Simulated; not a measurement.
How long does CCSD(T) take for CH2I?

CH2I has 4 atoms, and is taken here with a charge of +1 and with spin multiplicity 3, which need not be its ground state. A run at the CCSD(T)/def2-QZVPP level (194 basis functions) finished in 40 s, on 2 threads of an AMD EPYC 9R45 (Zen 5).

Neighbour distances: C–I 2.02 Å, C–H 1.09 Å. Single points, computed with an electronic-structure code. Settings: unrestricted; core potential. Each run used 2 threads of an AMD EPYC 9R45 (Zen 5).

Method     Basis                       Energy (hartree)  Correlation energy (hartree)  Wall time  Notes
LDA        def2-TZVPP                  −335.78771        –                             0.63 s
PBE-D4     def2-TZVPP                  −336.53257        –                             1.2 s
r²SCAN-D4  def2-TZVPP                  −336.69163        –                             2.6 s
B3LYP-D4   def2-TZVPP                  −336.69595        –                             0.88 s
PBE0-D4    def2-SVP (50 functions)     −336.50212        –                             0.62 s
ωB97M-V    def2-TZVPP                  −336.55142        –                             5.5 s
B2PLYP     def2-TZVPP                  −336.38968        –                             2.9 s      5 frozen orbitals
CCSD(T)    def2-TZVPP                  −335.93772        −0.61522                      6.4 s      5 frozen orbitals
CCSD(T)    def2-QZVPP (194 functions)  −336.10027        −0.77396                      40 s       5 frozen orbitals

No ratio to PBE-D4/def2-TZVPP is drawn for the higher levels, because of different settings or searches for a lower state.

The CCSD(T)/def2-QZVPP run was launched with:
    dft run input.yaml --threads 2 --pin off --max-ram 5120MiB --backend cpu --events-out ev --progress --plain --runs-dir out

Each time is the wall time of a single run on a shared host, where other jobs can slow it. The times of the program are those of a development build of December 2026. Unless noted, its times include a search for a lower state from other starts. Results belong to these settings; their convergence is not shown here.
